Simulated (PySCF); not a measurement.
# The cost of calculations on C12H14O3

C12H14O3 (SMILES COC(=O)c1cc(C(C)C)ccc(=O)c1) has 29 atoms, and is taken here as neutral and with spin multiplicity 1. A run at the PBE0/6-31G* level (238 basis functions) finished in 34 s in PySCF, on 1 thread of an AMD EPYC 7B13 (Zen 3). Every run below took under five minutes.

Neighbour distances: C–O 1.21 to 1.42 Å, C–C 1.35 to 1.53 Å, C–H 1.08 to 1.09 Å. Single point, computed with PySCF 2.14.0 (with in-house routines). Settings: 6-31G* (238 functions); density fitting. PBE0 took 34 s on 1 thread of an AMD EPYC 7B13 (Zen 3). Result: energy −690.55254 hartree, HOMO–LUMO gap 4.45 eV, dipole 3.15 D.

The geometry is the same as above. NMR calculation, computed with PySCF 2.14.0 (with in-house routines). Settings: 6-31G* (238 functions); density fitting. KT2 took 2.0 min on 1 thread of an AMD EPYC 7B13 (Zen 3). Result: mean C shielding 94.1 ppm, mean H shielding 28.72 ppm, HOMO–LUMO gap 2.44 eV.

Times are wall-clock times, each measured once on a host shared with other jobs, which makes it rough. The results hold for the settings shown, and need not be converged.
